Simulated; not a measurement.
What r²SCAN and CCSD(T) cost for C4H3ClOSe

C4H3ClOSe (SMILES Oc1c[se]c(Cl)c1) has 10 atoms, and is taken here as neutral and with spin multiplicity 1. A run at the CCSD(T)/def2-SVP level (135 basis functions) took 36 s, on 2 threads of an Intel Xeon at 2.7 GHz. Every run below took under a minute.

Neighbour distances include: C–Se 1.88 Å, C–Cl 1.72 Å, C–O 1.36 Å, C–C 1.37 to 1.44 Å. Single points, run with an electronic-structure code. Each one ran with 2 threads of an Intel Xeon at 2.7 GHz.

Method   Basis                       Energy (hartree)  Correlation energy (hartree)  Wall time  Notes
MP2      def2-TZVPP (287 functions)  −3088.80973       −1.33059                      16 s       19 frozen orbitals
CCSD(T)  def2-SVP (135 functions)    −3087.90115       −1.14527                      36 s       19 frozen orbitals

No cost ratio is given, since the runs differ in settings.

Another geometry was used too. Neighbour distances include: C–Se 1.86 to 1.87 Å, C–Cl 1.71 Å, C–O 1.36 Å, C–C 1.36 to 1.43 Å. Single point, run with an electronic-structure code. Settings: def2-SVP (135 functions); no search from other starts. r²SCAN-D4 took 2.5 s on 2 threads of an Intel Xeon at 2.7 GHz. Result: energy −3090.41265 hartree, HOMO–LUMO gap 3.92 eV.

The CCSD(T)/def2-SVP run was launched with:
    dft run input.yaml --threads 2 --pin off --max-ram 5220MiB --events-out events.jsonl --progress --plain --runs-dir runs

Times are wall-clock times, each measured once on a host shared with other jobs, which makes it rough. The times of the program are those of a development build of December 2026. Unless noted, its times include a search for a lower state from other starts. Results belong to these settings; their convergence is not shown here.
